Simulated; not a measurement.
# Rb2HgSnTe4: results and run times by method

The system is a crystal of composition Rb2HgSnTe4. A run at the HSE06 level (8 atoms, 4×4×4 k mesh) finished in 2.3 min, on one NVIDIA H100 GPU and 2 threads of an AMD EPYC 7R13 (Zen 3). Every run below took under five minutes.

Cell: 8 atoms, space group I-42m, edges of 7.346 Å, angles of 105.1°, 105.1° and 118.6°, 37.41 Å³ per atom. Single points with forces, stress and bands on a path, computed with an electronic-structure code. Settings: a 4×4×4 k mesh; no spin polarisation.

| Method | Basis | Gap (eV) | Pressure (GPa) | Largest force (eV/Å) | Wall time | Hardware | Notes |
| --- | --- | --- | --- | --- | --- | --- | --- |
| PBE | PAW, 420 eV | 0.66 | 0.9 | 0.185 | 19 s | 2 threads, Arm Neoverse V2 |  |
| r²SCAN | PAW, 500 eV | 0.91 | 0.0 | 0.002 | 28 s | 2 threads, AMD EPYC 7R13 (Zen 3) | also fields on a grid |
| HSE06 | PAW, 420 eV | 1.33 | −0.2 | 0.145 | 2.3 min | 1 × NVIDIA H100 + 2 threads, AMD EPYC 7R13 (Zen 3) |  |
| PBE0 | PAW, 420 eV | 1.98 | −0.2 | 0.164 | 2.5 min | 1 × NVIDIA H100 + 2 threads, AMD EPYC 7R13 (Zen 3) |  |

No ratio to PBE is drawn for r²SCAN, HSE06 or PBE0, since the runs differ in hardware and settings. The gap is 0.67 eV wider with HSE06 than with PBE.

Starting cell: 8 atoms, space group I-42m, edges of 7.428 Å, angles of 105.1°, 105.1° and 118.6°, 38.67 Å³ per atom. Relaxation of cell and atoms, run with an electronic-structure code. Further output: fields on a grid. Settings: plane waves to 500 eV with PAW; a 4×4×4 k mesh; no spin polarisation. r²SCAN took 1.7 min on 2 threads of an AMD EPYC 7R13 (Zen 3). Result: relaxed volume 37.41 Å³/atom, gap 0.91 eV.

The r²SCAN (relaxation) run was launched with `dft run input.yaml --threads 2 --pin off --max-ram 29491MiB --backend cpu --events-out ev --progress --plain --runs-dir out`.

Each time is the wall time of a single run on a host shared with other jobs, which makes it rough. Other jobs may have used the GPU too. The program was a development build of December 2026, and later builds may differ in speed. Gaps are read on the k mesh, which can miss the band edges. The results hold for the settings shown, and need not be converged.
